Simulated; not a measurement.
# Timings for C3H3FOS: r²SCAN, CCSD(T) and more

C3H3FOS (SMILES FC1=COCS1) has 9 atoms, and is taken here as neutral and with spin multiplicity 1. A run at the CCSD(T)/def2-SVP level (103 basis functions) needed 9.6 s, on 2 threads of an Intel Xeon at 2.7 GHz. Every run below took under ten seconds.

Neighbour distances include: C–S 1.78 to 1.85 Å, C–F 1.32 Å, C–O 1.37 to 1.41 Å, C–C 1.34 Å. Single points, computed with an electronic-structure code. Hardware for each run: 2 threads of an Intel Xeon at 2.7 GHz.
- MP2 (def2-TZVPP, 239 functions; 10 frozen orbitals): 7.2 s; energy −688.37216 hartree, correlation energy −1.12673 hartree
- CCSD(T) (def2-SVP, 103 functions; 10 frozen orbitals): 9.6 s; energy −687.70772 hartree, correlation energy −0.95344 hartree

No cost ratio is given, since the runs differ in settings.

Another geometry was used too. Neighbour distances include: C–S 1.77 to 1.84 Å, C–F 1.33 Å, C–O 1.36 to 1.41 Å, C–C 1.33 Å. Single point, computed with an electronic-structure code. Settings: def2-SVP (103 functions); no search from other starts. r²SCAN-D4 took 1.7 s on 2 threads of an Intel Xeon at 2.7 GHz. Result: energy −688.79923 hartree.

The CCSD(T)/def2-SVP run was launched with `dft run input.yaml --threads 2 --pin off --max-ram 4350MiB --events-out events.jsonl --progress --plain --runs-dir runs`.

Each time is the wall time of a single run on a shared host, where other jobs can slow it. The times of the program are those of a development build of December 2026. Unless noted, its times include a search for a lower state from other starts. Results belong to these settings; their convergence is not shown here.
